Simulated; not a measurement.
# C4H6AlF: results and run times by method

C4H6AlF (SMILES C#C[CH2][Al]([CH3])[F]) has 12 atoms, and is taken here as neutral and with spin multiplicity 1. A run at the CCSD(T)/def2-SVP level (118 basis functions) took 14 s, on 2 threads of an Intel Xeon Platinum 8488C (Sapphire Rapids). Every run below took under a minute.

Neighbour distances: Al–F 1.67 Å, Al–C 1.94 to 1.98 Å, C–C 1.21 to 1.45 Å, C–H 1.07 to 1.11 Å. Single points, computed with an electronic-structure code. Each one ran with 2 threads of an Intel Xeon Platinum 8488C (Sapphire Rapids).

| Method | Basis | Energy (hartree) | Correlation energy (hartree) | Wall time | Notes |
| --- | --- | --- | --- | --- | --- |
| MP2 | def2-TZVPP (281 functions) | −497.43911 | −0.97659 | 7.2 s | 10 frozen orbitals |
| CCSD(T) | def2-SVP (118 functions) | −496.92835 | −0.85167 | 14 s | 10 frozen orbitals |

No ratio is drawn from the two times, since the runs differ in settings.

Another geometry was used too. Neighbour distances: Al–F 1.66 Å, Al–C 1.98 to 2.01 Å, C–C 1.20 to 1.44 Å, C–H 1.05 to 1.10 Å. Single point, computed with an electronic-structure code. Settings: def2-SVP (118 functions); no search from other starts. r²SCAN-D4 took 1.8 s on 2 threads of an Intel Xeon Platinum 8488C (Sapphire Rapids). Result: energy −497.88830 hartree, HOMO–LUMO gap 5.05 eV.

The CCSD(T)/def2-SVP run was launched with `dft run input.yaml --threads 2 --pin off --max-ram 5220MiB --events-out events.jsonl --progress --plain --runs-dir runs`.

Times are wall-clock times, each measured once on a shared host, where other jobs can slow it. The times of the program are those of a development build of December 2026. Unless noted, its times include a search for a lower state from other starts. The results hold for the settings shown, and need not be converged.
